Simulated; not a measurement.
# C2H10AlP at 3 levels of theory: results, times and hardware

C2H10AlP has 14 atoms, and is taken here as neutral and with spin multiplicity 3, which need not be its ground state. A run at the PBE0-D4/def2-TZVP level (196 basis functions) needed 17 s, on 4 threads of an Arm Neoverse V1. Every run below took under a minute.

Neighbour distances include: Al–P 2.47 Å, C–P 1.84 Å, P–H 1.43 Å, Al–H 1.61 to 1.62 Å. Single points, computed with an electronic-structure code. Settings: def2-TZVP (196 functions); unrestricted; no search from other starts. Hardware for each run: 4 threads of an Arm Neoverse V1.
- PBE-D4 (started from an earlier run): 11 s; energy −665.42950 hartree
- r²SCAN-D4 (started from an earlier run): 22 s; energy −665.73509 hartree
- PBE0-D4: 17 s; energy −665.49466 hartree

No ratio to PBE-D4 is drawn for r²SCAN-D4 or PBE0-D4, because of different settings or a start from an earlier run.

The PBE0-D4 run was launched with `dft run in.yaml --threads 4 --pin off --events-out ev --progress --plain --max-ram 3916MiB`.

Times are wall-clock times, each measured once on a shared host, where other jobs can slow it. The times of the program are those of a development build of December 2026. Results belong to these settings; their convergence is not shown here.
